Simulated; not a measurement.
# How long does CCSD(T) take for C2H6BNOS?

C2H6BNOS (SMILES CB(O)C(=N)S) has 12 atoms, and is taken here as neutral and with spin multiplicity 1. A run at the CCSD(T)/def2-TZVPP level (281 basis functions) finished in 3.4 min, on 4 threads of an AMD EPYC 7R43 (Zen 3).

Neighbour distances include: C–S 1.77 Å, B–O 1.36 Å, C–N 1.27 Å, B–C 1.57 to 1.60 Å. Single points, computed with an electronic-structure code. Each run used 4 threads of an AMD EPYC 7R43 (Zen 3).

| Method | Basis | Energy (hartree) | Correlation energy (hartree) | HOMO–LUMO gap (eV) | Dipole (D) | Wall time | Notes |
| --- | --- | --- | --- | --- | --- | --- | --- |
| LDA | def2-TZVPP (281 functions) | −629.63106 | – | 3.25 | – | 1.4 s |  |
| revPBE-D4 | def2-TZVPP (281 functions) | −632.88714 | – | 3.43 | – | 4.6 s |  |
| B97M-V | def2-TZVPP (281 functions) | −632.88259 | – | 3.99 | – | 16 s |  |
| r²SCAN-D4 | def2-TZVPP (281 functions) | −632.84429 | – | 3.85 | 4.87 | 11 s | also forces |
| HSE06-D4 | def2-TZVPP (281 functions) | −632.57286 | – | 4.75 | – | 9.0 s |  |
| PBE0-D4 | def2-TZVPP (281 functions) | −632.59331 | – | 5.53 | – | 9.5 s |  |
| ωB97X-V | def2-TZVPP (281 functions) | −632.86661 | – | 10.07 | – | 7.0 s |  |
| PBE-QIDH | def2-TZVPP (281 functions) | −632.46333 | – | – | – | 6.5 s | 10 frozen orbitals |
| MP2 | def2-QZVPP (535 functions) | −632.05935 | −1.12491 | – | – | 27 s | 10 frozen orbitals |
| RPA@PBE | def2-TZVPP (281 functions) | −632.54047 | −1.69555 | – | – | 7.5 s | 10 frozen orbitals |
| CCSD(T) | def2-TZVPP (281 functions) | −632.05249 | −1.14015 | – | – | 3.4 min | 10 frozen orbitals |

At the same numerical settings on the same kind of machine, PBE-QIDH/def2-TZVPP took about 4.7 times as long as LDA/def2-TZVPP, RPA@PBE/def2-TZVPP about 5.4 times and CCSD(T)/def2-TZVPP about 150 times. No ratio to LDA/def2-TZVPP is drawn for r²SCAN-D4/def2-TZVPP or MP2/def2-QZVPP, since the runs differ in settings.

The CCSD(T)/def2-TZVPP run was launched with `dft run in.yaml --threads 4 --pin off --events-out ev --progress --plain --max-ram 10444MiB`.

Times are wall-clock times, each measured once on a host shared with other jobs, which makes it rough. The program was a development build of December 2026, and later builds may differ in speed. Unless noted, its times include a search for a lower state from other starts. Results belong to these settings; their convergence is not shown here.
